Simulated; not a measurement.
# Timings for ScSi47C48: PBE, HSE06 and more

The system is a supercell of composition ScSi47C48. A run at the HSE06 level (96 atoms, 1×1×1 shifted k mesh) needed 53 s, on one NVIDIA H100 GPU and 4 threads of an AMD EPYC 7R13 (Zen 3), building on an earlier run.

Cell: 96 atoms, edges of 10.718, 10.718 and 10.129 Å, angles of 90°, 90° and 120°, 10.50 Å³ per atom. Single points with forces, run with an electronic-structure code. Settings: a 1×1×1 shifted k mesh; spin-polarised; total moment held. Each run used one NVIDIA H100 GPU and 4 threads of an AMD EPYC 7R13 (Zen 3).

| Method | Basis | Gap (eV) | Largest force (eV/Å) | Net moment (μB) | Wall time | Notes |
| --- | --- | --- | --- | --- | --- | --- |
| PBE | PAW (an earlier set), 420 eV | 0.14 | 0.030 | 1.00 | 5.7 s | started from an earlier run |
| r²SCAN | PAW (an earlier set), 500 eV | 0.21 | 0.202 | 1.00 | 12 s |  |
| HSE06 | PAW (an earlier set), 420 eV | – | 0.593 | – | 53 s | started from an earlier run; also populations, field gradients and analysis of states |

No ratio to PBE is drawn for r²SCAN or HSE06, since the runs differ in settings. At one k point in this cell, the results of HSE06 may be off.

Each time is the wall time of a single run on a shared host, where other jobs can slow it. Other jobs may have used the GPU too. The times of the program are those of a development build of December 2026. With spin, its times can include a search for a lower state. Gaps lie between the cell's highest filled and lowest empty level on the k mesh. The results hold for the settings shown, and need not be converged.
